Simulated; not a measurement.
# SiO3 at 2 levels of theory: results, times and hardware

The system is a crystal of composition SiO3. A run at the r²SCAN level (8 atoms, 8×8×8 k mesh) took 60 s, on 1 thread of an AMD EPYC 9R45 (Zen 5). Every run below took under five minutes.

Starting cell: 8 atoms, space group I-4, edges of 4.975 Å, angles of 119.7°, 119.7° and 90.6°, 10.94 Å³ per atom. Relaxation of cell and atoms, run with an electronic-structure code. Settings: plane waves to 420 eV with PAW; a 5×5×5 k mesh; no spin polarisation. PBE took 32 s on 1 thread of an AMD EPYC 9R45 (Zen 5). Result: relaxed volume 13.25 Å³/atom, no gap.

Another cell: 8 atoms, space group I-4m2, edges of 5.358 Å, angles of 121.4°, 121.4° and 87.6°, 13.30 Å³ per atom. Single point with forces, stress and populations, run with an electronic-structure code. Settings: plane waves to 500 eV with PAW; an 8×8×8 k mesh; spin-polarised. r²SCAN took 60 s on 1 thread of an AMD EPYC 9R45 (Zen 5). Result: gap 2.91 eV, pressure −4.7 GPa, largest force 0.815 eV/Å, net moment 2.00 μB.

The forces show that the atoms are well away from equilibrium.

The r²SCAN run was launched with `dft run input.yaml --threads 1 --pin off --max-ram 2560MiB --backend cpu --events-out ev --progress --plain --runs-dir out`.

Times are wall-clock times, each measured once on a shared host, where other jobs can slow it. The times of the program are those of a development build of December 2026. With spin, its times can include a search for a lower state. Gaps are read on the k mesh, which can miss the band edges. Some runs may not have reached the lowest state. Results belong to these settings; their convergence is not shown here.
